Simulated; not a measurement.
# C5H7PSSi: results and run times by method

C5H7PSSi (SMILES [SiH3]c1ccc(S)cp1) has 15 atoms, and is taken here as neutral and with spin multiplicity 3, which need not be its ground state. A run at the PBE0/def2-SVPD level (231 basis functions) took 89 s, on 2 threads of an Intel Xeon at 2.5 GHz (Skylake/Cascade Lake).

Neighbour distances include: C–S 1.78 Å, C–P 1.75 to 1.76 Å, Si–C 1.89 Å, C–C 1.40 to 1.41 Å. Single point, computed with an electronic-structure code. Settings: def2-SVPD (231 functions); unrestricted. PBE0 took 89 s on 2 threads of an Intel Xeon at 2.5 GHz (Skylake/Cascade Lake). Result: energy −1222.58395 hartree.

Another geometry was used too. Neighbour distances include: C–S 1.78 Å, C–P 1.73 to 1.75 Å, Si–C 1.89 Å, C–C 1.38 to 1.39 Å. Single point, run with an electronic-structure code. Settings: def2-SVP (159 functions); unrestricted; no search from other starts. r²SCAN-D4 took 16 s on 2 threads of an Intel Xeon at 2.5 GHz (Skylake/Cascade Lake). Result: energy −1223.00214 hartree.

The PBE0/def2-SVPD run was launched with `dft run input.yaml --threads 2 --pin off --max-ram 5220MiB --events-out events.jsonl --progress --plain --runs-dir runs`.

Each time is the wall time of a single run on a shared host, where other jobs can slow it. The program was a development build of December 2026, and later builds may differ in speed. Unless noted, its times include a search for a lower state from other starts. Results belong to these settings; their convergence is not shown here.
